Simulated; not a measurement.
# How long does CCSD(T) take for C3H7CuSe?

C3H7CuSe has 12 atoms, and is taken here as neutral and with spin multiplicity 1. A run at the CCSD(T)/def2-SVP level (140 basis functions) took 30 s, on 4 threads of an Arm Neoverse V2, building on an earlier run.

Neighbour distances include: Cu–Se 2.24 Å, C–Se 1.99 Å, Cu–C 2.04 Å, C–C 1.39 Å. Single points, computed with an electronic-structure code. Settings: no search from other starts. Hardware for each run: 4 threads of an Arm Neoverse V2.

| Method | Basis | Energy (hartree) | Correlation energy (hartree) | HOMO–LUMO gap (eV) | Dipole (D) | Wall time | Notes |
| --- | --- | --- | --- | --- | --- | --- | --- |
| PBE-D4 | def2-TZVP (228 functions) | −4159.92718 | – | 2.14 | 3.80 | 3.5 s | started from an earlier run; also forces |
| r²SCAN-D4 | def2-TZVP (228 functions) | −4160.59168 | – | 2.39 | – | 7.0 s | started from an earlier run |
| HF | 6-31G (95 functions) | −4155.74526 | – | 9.14 | – | 0.85 s |  |
| B3LYP-D4 | 6-31G (95 functions) | −4160.03498 | – | 3.81 | – | 1.8 s |  |
| BHLYP-D4 | def2-TZVP (228 functions) | −4160.52299 | – | 5.37 | – | 6.0 s | started from an earlier run |
| PBE0-D4 | def2-TZVP (228 functions) | −4160.00782 | – | 3.73 | – | 5.5 s | started from an earlier run |
| B2PLYP | def2-TZVP (228 functions) | −4159.88084 | – | – | – | 8.5 s | 21 frozen orbitals; started from an earlier run |
| MP2 | def2-TZVP (228 functions) | −4157.73864 | −1.24799 | – | – | 5.0 s | 21 frozen orbitals; started from an earlier run |
| RPA@PBE | def2-TZVP (228 functions) | −4158.21724 | −1.82535 | – | – | 7.5 s | 21 frozen orbitals; started from an earlier run |
| CCSD(T) | def2-SVP (140 functions) | −4156.87969 | −1.04447 | – | – | 30 s | 21 frozen orbitals; started from an earlier run |

No ratio to PBE-D4/def2-TZVP is drawn for the higher levels, since the runs differ in settings.

The CCSD(T)/def2-SVP run was launched with `dft run in.yaml --threads 4 --pin off --events-out ev --progress --plain --max-ram 4787MiB`.

Times are wall-clock times, each measured once on a shared host, where other jobs can slow it. The program was a development build of December 2026, and later builds may differ in speed. The results hold for the settings shown, and need not be converged.
